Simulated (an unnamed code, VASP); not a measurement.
# How long does HSE06 take for CaBe2Sn2?

The system is a crystal of composition CaBe2Sn2. A run at the HSE06 level (10 atoms, 3×3×1 k mesh) took 8.8 min in VASP, with 1 MPI rank on an Intel Xeon Platinum 8559C (Emerald Rapids).

Cell: 10 atoms, space group P4/nmm, edges of 4.333, 4.333 and 10.691 Å, angles of 90°, 20.07 Å³ per atom. Single point with forces and stress, run with VASP 6.6.1. Settings: plane waves to 520 eV with PAW (Be, Ca_sv, Sn_d); a 3×3×1 k mesh; no spin polarisation. HSE06 (PRECFOCK = Fast) took 8.8 min with 1 MPI rank on an Intel Xeon Platinum 8559C (Emerald Rapids). Result: gap 0.35 eV, pressure 1.1 GPa, largest force 2.201 eV/Å.

The forces show that the atoms are well away from equilibrium. The time of HSE06 includes a first step with PBE, which took 19 s.

The cell is the same as above. Single point with forces, stress and fields on a grid, computed with the unnamed code. Settings: plane waves to 420 eV with PAW; a 4×4×2 k mesh; no spin polarisation; PBE. Result: no gap, pressure 1.6 GPa, largest force 1.975 eV/Å.

The forces show that the atoms are well away from equilibrium.

Each step of the HSE06 run was launched with `mpirun -np 1 vasp_std > vasp.out`.

Times are wall-clock times, each measured once on a shared host, where other jobs can slow it. The unnamed code was a development build of December 2026. Gaps are read on the k mesh, which can miss the band edges. The results hold for the settings shown, and need not be converged.
